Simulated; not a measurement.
# Timings for C2H3CuOS: PBE, PBE0 and more

C2H3CuOS has 8 atoms, and is taken here with a charge of −1 and with spin multiplicity 2. A run at the PBE0-D4/def2-TZVPD level (235 basis functions) took 7.0 s, on 4 threads of an AMD EPYC 9R45 (Zen 5), building on an earlier run. Every run below took under ten seconds.

Neighbour distances include: Cu–S 2.13 Å, Cu–C 1.79 Å, C–S 1.84 Å, C–O 1.14 Å. Single points, run with an electronic-structure code. Settings: def2-TZVPD (235 functions); unrestricted; no search from other starts; started from an earlier run. Hardware for each run: 4 threads of an AMD EPYC 9R45 (Zen 5).

| Method | Energy (hartree) | Wall time |
| --- | --- | --- |
| PBE-D4 | −2191.52852 | 2.1 s |
| r²SCAN-D4 | −2191.99085 | 4.0 s |
| PBE0-D4 | −2191.54500 | 7.0 s |

No ratio to PBE-D4 is drawn for r²SCAN-D4 or PBE0-D4, because of a start from an earlier run. The highest filled level lies above zero in at least one run, where the extra charge is then held only by the finite basis.

The PBE0-D4 run was launched with `dft run in.yaml --threads 4 --pin off --events-out ev --progress --plain --max-ram 3916MiB`.

Each time is the wall time of a single run on a shared host, where other jobs can slow it. The times of the program are those of a development build of December 2026. Results belong to these settings; their convergence is not shown here.
